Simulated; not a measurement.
# Be3CdO4: results and run times by method

The system is a crystal of composition Be3CdO4. A run at the r²SCAN level (8 atoms, 8×8×8 k mesh) took 32 s, on 2 threads of an Arm Neoverse N1.

Cell: 8 atoms, space group I-42m, edges of 4.920 Å, angles of 129.1°, 129.1° and 74.8°, 8.72 Å³ per atom. Single points with forces, stress and bands on a path, computed with an electronic-structure code. Settings: an 8×8×8 k mesh; no spin polarisation. Hardware for each run: 2 threads of an Arm Neoverse N1.
- PBE (plane waves to 420 eV with PAW): 14 s; gap 3.10 eV, pressure 4.6 GPa, largest force 0.103 eV/Å
- r²SCAN (plane waves to 500 eV with PAW): 32 s; gap 3.67 eV, pressure 0.0 GPa, largest force 0.005 eV/Å

No ratio is drawn from the two times, since the runs differ in settings.

The r²SCAN run was launched with `dft run input.yaml --threads 2 --pin off --max-ram 3686MiB --backend cpu --events-out ev --progress --plain --runs-dir out`.

Times are wall-clock times, each measured once on a host shared with other jobs, which makes it rough. The times of the program are those of a development build of December 2026. Gaps are read on the k mesh, which can miss the band edges. The results hold for the settings shown, and need not be converged.
